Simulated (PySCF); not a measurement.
# What PW91 and PBE0 cost for C5H7NS2

C5H7NS2 (SMILES CSc1sncc1C) has 15 atoms, and is taken here as neutral and with spin multiplicity 1. An NMR calculation at the PBE0/pcSseg-1 level (185 basis functions) finished in 25 s in PySCF, on 1 thread of an Arm Neoverse V1.

Neighbour distances include: N–S 1.63 Å, C–S 1.73 to 1.81 Å, C–N 1.31 Å, C–C 1.38 to 1.49 Å. NMR calculations, run with PySCF 2.14.0 (with in-house routines). Settings: density fitting. Each one ran with 1 thread of an Arm Neoverse V1.

| Method | Basis | Mean C shielding (ppm) | Mean H shielding (ppm) | HOMO–LUMO gap (eV) | Wall time | Notes |
| --- | --- | --- | --- | --- | --- | --- |
| PW91 | 6-31G* (134 functions) | 101.8 | 29.22 | 3.84 | 28 s |  |
| PBE0 | pcSseg-1 (185 functions) | 87.0 | 28.44 | 5.63 | 25 s | also field gradients |

No cost ratio is given, since the runs differ in settings.

Each time is the wall time of a single run on a shared host, where other jobs can slow it. The results hold for the settings shown, and need not be converged.
